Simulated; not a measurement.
# How long does CCSD(T) take for C5H8B2?

C5H8B2 (SMILES BC1=CC=CB1C) has 15 atoms, and is taken here as neutral and with spin multiplicity 1. A run at the CCSD(T)/def2-SVP level (138 basis functions) took 17 s, on 2 threads of an Intel Xeon 6975P-C (Granite Rapids).

Neighbour distances: C–C 1.35 to 1.49 Å, B–C 1.53 to 1.60 Å, C–H 1.09 to 1.11 Å, B–H 1.21 Å. Single points, computed with an electronic-structure code. Each one ran with 2 threads of an Intel Xeon 6975P-C (Granite Rapids).

| Method | Basis | Energy (hartree) | Correlation energy (hartree) | Wall time | Notes |
| --- | --- | --- | --- | --- | --- |
| MP2 | def2-TZVPP (329 functions) | −244.39189 | −0.98699 | 9.9 s | 7 frozen orbitals |
| CCSD(T) | def2-SVP (138 functions) | −244.05910 | −0.91632 | 17 s | 7 frozen orbitals |

No cost ratio is given, since the runs differ in settings.

Another geometry was used too. Neighbour distances: C–C 1.34 to 1.47 Å, B–C 1.53 to 1.60 Å, C–H 1.08 to 1.09 Å, B–H 1.17 Å. Single point, run with an electronic-structure code. Settings: def2-SVP (138 functions); no search from other starts. r²SCAN-D4 took 1.6 s on 2 threads of an Intel Xeon 6975P-C (Granite Rapids). Result: energy −244.64455 hartree, HOMO–LUMO gap 2.25 eV.

The CCSD(T)/def2-SVP run was launched with `dft run input.yaml --threads 2 --pin off --max-ram 5220MiB --events-out events.jsonl --progress --plain --runs-dir runs`.

Each time is the wall time of a single run on a host shared with other jobs, which makes it rough. The times of the program are those of a development build of December 2026. Unless noted, its times include a search for a lower state from other starts. The results hold for the settings shown, and need not be converged.
